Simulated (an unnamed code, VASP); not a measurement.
# The cost of calculations on ZrP2H2O8

The system is a periodic cell of composition ZrP2H2O8. A run at the r²SCAN level (52 atoms, 3×3×3 k mesh) finished in 5.7 min in VASP, on one NVIDIA H100 GPU and 4 MPI ranks on an AMD EPYC 7R13 (Zen 3).

Starting cell: 52 atoms, space group I4_1cd, edges of 9.604 Å, angles of 108.3°, 108.3° and 111.9°, 13.09 Å³ per atom. Relaxation of the atoms, run with the unnamed code. Further output: populations and field gradients. Settings: plane waves to 420 eV with PAW; a 3×3×3 k mesh; no spin polarisation; PBE. Result: gap 4.76 eV.

Cell: 52 atoms, space group I4_1cd, edges of 9.604 Å, angles of 108.3°, 108.3° and 111.9°, 13.09 Å³ per atom. Single point with forces, stress and field gradients, computed with VASP 6.6.1. Settings: plane waves to 580 eV with PAW (H, O, P, Zr_sv); a 3×3×3 k mesh; no spin polarisation. r²SCAN took 5.7 min on one NVIDIA H100 GPU and 4 MPI ranks on an AMD EPYC 7R13 (Zen 3). Result: gap 5.33 eV, pressure −1.8 GPa, largest force 0.748 eV/Å.

The forces show that the atoms are well away from equilibrium. The time of r²SCAN includes a first step with PBE, which took 2.7 min.

Each step of the r²SCAN run was launched with `mpirun -np 4 vasp_std > vasp.out`.

Each time is the wall time of a single run on a host shared with other jobs, which makes it rough. Other jobs may have used the GPU too. Gaps are read on the k mesh, which can miss the band edges. Results belong to these settings; their convergence is not shown here.
